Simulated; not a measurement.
# Timings for C4H8BNSi: r²SCAN, CCSD(T) and more

C4H8BNSi (SMILES Bc1[nH]ccc1[SiH3]) has 15 atoms, and is taken here as neutral and with spin multiplicity 1. A run at the CCSD(T)/def2-SVP level (142 basis functions) took 14 s, on 2 threads of an Intel Xeon 6975P-C (Granite Rapids). Every run below took under a minute.

Neighbour distances include: Si–C 1.88 Å, C–N 1.36 to 1.40 Å, C–C 1.40 to 1.43 Å, B–C 1.51 Å. Single points, computed with an electronic-structure code. Hardware for each run: 2 threads of an Intel Xeon 6975P-C (Granite Rapids).
- MP2 (def2-TZVPP, 340 functions; 11 frozen orbitals): 11 s; energy −525.34073 hartree, correlation energy −1.07076 hartree
- CCSD(T) (def2-SVP, 142 functions; 11 frozen orbitals): 14 s; energy −524.88590 hartree, correlation energy −0.97326 hartree

No cost ratio is given, since the runs differ in settings.

Another geometry was used too. Neighbour distances include: Si–C 1.87 Å, C–N 1.35 to 1.38 Å, C–C 1.38 to 1.40 Å, B–C 1.51 Å. Single point, run with an electronic-structure code. Settings: def2-SVP (142 functions); no search from other starts. r²SCAN-D4 took 1.6 s on 2 threads of an Intel Xeon 6975P-C (Granite Rapids). Result: energy −525.88459 hartree, HOMO–LUMO gap 3.79 eV.

The CCSD(T)/def2-SVP run was launched with `dft run input.yaml --threads 2 --pin off --max-ram 5220MiB --events-out events.jsonl --progress --plain --runs-dir runs`.

Each time is the wall time of a single run on a shared host, where other jobs can slow it. The times of the program are those of a development build of December 2026. Unless noted, its times include a search for a lower state from other starts. The results hold for the settings shown, and need not be converged.
